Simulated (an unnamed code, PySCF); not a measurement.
# Timings for C2H9N3Si2: r²SCAN, CCSD(T) and more

C2H9N3Si2 has 16 atoms, and is taken here as neutral and with spin multiplicity 1. A run at the CCSD(T)/def2-SVP level (151 basis functions) took 11 s in the unnamed code, on 4 threads of an AMD EPYC 9R45 (Zen 5).

Neighbour distances include: Si–Si 2.57 Å, Si–N 1.71 to 1.77 Å, C–N 1.38 Å, C–C 1.34 Å. Single points, computed with the unnamed code. Hardware for each run: 4 threads of an AMD EPYC 9R45 (Zen 5).

| Method | Basis | Energy (hartree) | Correlation energy (hartree) | Wall time | Notes |
| --- | --- | --- | --- | --- | --- |
| MP2 | def2-TZVPP (365 functions) | −823.61556 | −1.18383 | 4.8 s | 15 frozen orbitals |
| CCSD(T) | def2-SVP (151 functions) | −822.97694 | −1.04861 | 11 s | 15 frozen orbitals |

No ratio is drawn from the two times, since the runs differ in settings.

Another geometry was used too. Neighbour distances include: Si–Si 2.62 Å, Si–N 1.72 to 1.75 Å, C–N 1.36 Å, C–C 1.33 Å. TDDFT calculation with polarisability and fields on a grid, computed with PySCF 2.14.0 (with in-house routines). Settings: def2-SVPD (220 functions); density fitting; PBE0 (6 singlets and 2 triplets). Result: lowest singlet excitation 4.58 eV, HOMO–LUMO gap 5.72 eV.

Another geometry was used too. Neighbour distances include: Si–Si 2.61 Å, Si–N 1.71 to 1.75 Å, C–N 1.36 Å, C–C 1.33 Å. Single point, computed with the unnamed code. Settings: def2-SVP (151 functions); no search from other starts. r²SCAN-D4 took 0.89 s on 4 threads of an AMD EPYC 9R45 (Zen 5). Result: energy −824.40385 hartree.

The CCSD(T)/def2-SVP run was launched with `dft run input.yaml --threads 4 --pin off --max-ram 7830MiB --events-out events.jsonl --progress --plain --runs-dir runs`.

Times are wall-clock times, each measured once on a shared host, where other jobs can slow it. The times of the unnamed code are those of a development build of December 2026. Unless noted, its times include a search for a lower state from other starts. Results belong to these settings; their convergence is not shown here.
